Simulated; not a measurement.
# InP3: results and run times by method

The system is a crystal of composition InP3. A relaxation of cell and atoms at the r²SCAN level (8 atoms, 6×6×2 k mesh) needed 62 s, on 1 thread of an Arm Neoverse V2. Every run below took under five minutes.

Starting cell: 8 atoms, space group P6_3/mmc, edges of 4.830, 4.830 and 8.438 Å, angles of 90°, 90° and 120°, 21.31 Å³ per atom. Relaxations of cell and atoms, run with an electronic-structure code. Settings: a 6×6×2 k mesh; no spin polarisation.

| Method | Basis | Relaxed volume (Å³/atom) | Gap (eV) | Wall time | Hardware |
| --- | --- | --- | --- | --- | --- |
| PBE | PAW, 420 eV | 22.14 | none | 41 s | 1 thread, Intel Xeon 6975P-C (Granite Rapids) |
| r²SCAN | PAW, 500 eV | 19.03 | none | 62 s | 1 thread, Arm Neoverse V2 |

No cost ratio is given, since the runs differ in hardware and settings.

The r²SCAN run was launched with `dft run input.yaml --threads 1 --pin off --max-ram 3072MiB --backend cpu --events-out ev --progress --plain --runs-dir out`.

Each time is the wall time of a single run on a host shared with other jobs, which makes it rough. The times of the program are those of a development build of December 2026. Results belong to these settings; their convergence is not shown here.
